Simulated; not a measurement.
How long does PBE0 take for C12H24Cl3FeO3?

C12H24Cl3FeO3 has 43 atoms, and is taken here with a charge of −1 and with spin multiplicity 5, which need not be its ground state. A run at the PBE0-D4/def2-TZVP level (765 basis functions) needed 32 s, on one NVIDIA H100 GPU and 2 threads of an AMD EPYC 7R13 (Zen 3), building on an earlier run. Every run below took under a minute.

Neighbour distances include: Fe–Cl 2.35 to 2.37 Å, Fe–O 2.46 Å, C–O 1.44 Å, C–C 1.53 to 1.54 Å. No bond of normal length joins C4H8Cl3FeO, C4H8O and C4H8O, which come within 2.52 Å. Single points, computed with an electronic-structure code. Settings: def2-TZVP (765 functions); unrestricted; no search from other starts; density fitting; started from an earlier run. Each one ran with one NVIDIA H100 GPU and 2 threads of an AMD EPYC 7R13 (Zen 3).

Method   Energy (hartree)  Wall time
PBE-D4   −3340.60771       17 s
PBE0-D4  −3340.81337       32 s

No ratio is drawn from the two times, because of a start from an earlier run. The highest filled level lies above zero in at least one run, where the extra charge is then held only by the finite basis.

The PBE0-D4 run was launched with:
    dft run in.yaml --threads 2 --pin off --events-out ev --progress --plain --max-ram 32768MiB --backend cuda --devices 0, --max-vram 18GiB

Times are wall-clock times, each measured once on a shared host, where other jobs can slow it. Other jobs may have used the GPU too. The program was a development build of December 2026, and later builds may differ in speed. The results hold for the settings shown, and need not be converged.
